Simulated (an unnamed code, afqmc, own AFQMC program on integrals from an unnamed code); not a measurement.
Timings for CH2B: PBE, CCSDT(Q) and more

CH2B has 4 atoms, and is taken here with a charge of +1 and with spin multiplicity 3, which need not be its ground state. A run at the CCSDT(Q)/cc-pVTZ level (88 basis functions) finished in 6.0 s in the unnamed code, on one NVIDIA H100 GPU and 2 threads of an AMD EPYC 7R13 (Zen 3).

Neighbour distances: B–C 1.38 Å, C–H 1.09 Å. Single points, computed with the unnamed code. Settings: unrestricted.

Method    Basis                        Energy (hartree)  Correlation energy (hartree)  Wall time  Hardware                                            Notes
PBE       cc-pVTZ (88 functions)       −63.57176         –                             1.8 s      1 × NVIDIA H100 + 2 threads, AMD EPYC 7R13 (Zen 3)
revPBE    cc-pVTZ (88 functions)       −63.65892         –                             1.1 s      1 × NVIDIA H100 + 2 threads, AMD EPYC 7R13 (Zen 3)
r²SCAN    cc-pVTZ (88 functions)       −63.63789         –                             1.4 s      1 thread, AMD EPYC 7R13 (Zen 3)
HF        cc-pVTZ (88 functions)       −63.30930         –                             0.37 s     1 thread, AMD EPYC 7R13 (Zen 3)
B3LYP     cc-pVTZ (88 functions)       −63.67984         –                             1.1 s      1 × NVIDIA H100 + 2 threads, AMD EPYC 7R13 (Zen 3)
PBE0      cc-pVTZ (88 functions)       −63.58697         –                             0.82 s     1 thread, AMD EPYC 7R13 (Zen 3)
ωB97M-V   cc-pVTZ (88 functions)       −63.63726         –                             2.5 s      1 thread, AMD EPYC 7R13 (Zen 3)
B2PLYP    cc-pVTZ (88 functions)       −63.61051         –                             1.4 s      1 × NVIDIA H100 + 2 threads, AMD EPYC 7R13 (Zen 3)  2 frozen orbitals
RPA@PBE   cc-pVTZ (88 functions)       −63.64238         −0.34802                      1.6 s      1 × NVIDIA H100 + 2 threads, AMD EPYC 7R13 (Zen 3)  2 frozen orbitals
CCSD(T)   cc-pVTZ (88 functions)       −63.51191         −0.20261                      2.5 s      1 × NVIDIA H100 + 2 threads, AMD EPYC 7R13 (Zen 3)  2 frozen orbitals; also forces
CCSD(T)   def2-QZVPPD (192 functions)  −63.52670         −0.21280                      9.0 s      1 × NVIDIA H100 + 1 thread, AMD EPYC 7R13 (Zen 3)   2 frozen orbitals
CCSDT(Q)  cc-pVTZ (88 functions)       −63.51299         −0.20369                      6.0 s      1 × NVIDIA H100 + 2 threads, AMD EPYC 7R13 (Zen 3)  2 frozen orbitals
CCSDTQ    cc-pVDZ (38 functions)       −63.46216         −0.16868                      29 s       1 × NVIDIA H100 + 2 threads, AMD EPYC 7R13 (Zen 3)  2 frozen orbitals

No ratio to PBE/cc-pVTZ is drawn for the higher levels, because of different hardware or settings or searches for a lower state. CCSDT(Q)/cc-pVTZ lies 1.08 millihartree below CCSD(T)/cc-pVTZ.

The geometry is the same as above. Single point, computed with afqmc (an in-house AFQMC program). Settings: cc-pVTZ (88 functions); unrestricted; 8 correlated electrons; integrals made beforehand. AFQMC/CISD (phaseless, with the CISD trial state; statistical error 0.16 millihartree) result: energy −63.51261 hartree.

Another geometry was used too. Neighbour distances: B–C 1.51 Å, C–H 1.09 Å. Single points, run with the unnamed code. Settings: 6-31G (22 functions). Hardware for each run: 1 thread of an Intel Xeon Platinum 8581C (Emerald Rapids).

Method   Energy (hartree)  Correlation energy (hartree)  Wall time  Notes
PBE      −63.54944         –                             0.30 s     unrestricted
MP2      −63.36472         −0.09230                      0.15 s     2 frozen orbitals; restricted open-shell
full CI  −63.39039         –                             30 s       2 frozen orbitals; restricted open-shell

No ratio to PBE is drawn for MP2 or full CI, since the runs differ in settings.

The CCSDT(Q)/cc-pVTZ run was launched with:
    dft run in.yaml --threads 2 --pin off --events-out ev --progress --plain --max-ram 15360MiB --backend cuda --devices 0, --max-vram 18GiB

Times are wall-clock times, each measured once on a host shared with other jobs, which makes it rough. Other jobs may have used the GPU too. The unnamed code was a development build of December 2026, and later builds may differ in speed. Unless noted, its times include a search for a lower state from other starts. The results hold for the settings shown, and need not be converged.
